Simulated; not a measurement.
The cost of calculations on C4H5F3OS

C4H5F3OS (SMILES CC(=O)CSC(F)(F)F) has 14 atoms, and is taken here as neutral and with spin multiplicity 1. A run at the CCSD(T)/def2-SVP level (155 basis functions) needed 68 s, on 4 threads of an Arm Neoverse V1. Every run below took under five minutes.

Neighbour distances include: C–S 1.82 to 1.83 Å, C–F 1.33 to 1.34 Å, C–O 1.21 Å, C–C 1.51 to 1.53 Å. Single points, computed with an electronic-structure code. Hardware for each run: 4 threads of an Arm Neoverse V1.

Method   Basis                       Energy (hartree)  Correlation energy (hartree)  Wall time  Notes
MP2      def2-TZVPP (360 functions)  −927.12554        −1.79989                      13 s       13 frozen orbitals
CCSD(T)  def2-SVP (155 functions)    −926.03820        −1.49362                      68 s       13 frozen orbitals

No cost ratio is given, since the runs differ in settings.

Another geometry was used too. Neighbour distances include: C–S 1.82 Å, C–F 1.32 to 1.34 Å, C–O 1.20 Å, C–C 1.50 to 1.53 Å. Single point, computed with an electronic-structure code. Settings: def2-SVP (155 functions); no search from other starts. r²SCAN-D4 took 2.2 s on 4 threads of an Arm Neoverse V1. Result: energy −927.57389 hartree.

The CCSD(T)/def2-SVP run was launched with:
    dft run input.yaml --threads 4 --pin off --max-ram 7830MiB --events-out events.jsonl --progress --plain --runs-dir runs

Times are wall-clock times, each measured once on a shared host, where other jobs can slow it. The times of the program are those of a development build of December 2026. Unless noted, its times include a search for a lower state from other starts. Results belong to these settings; their convergence is not shown here.
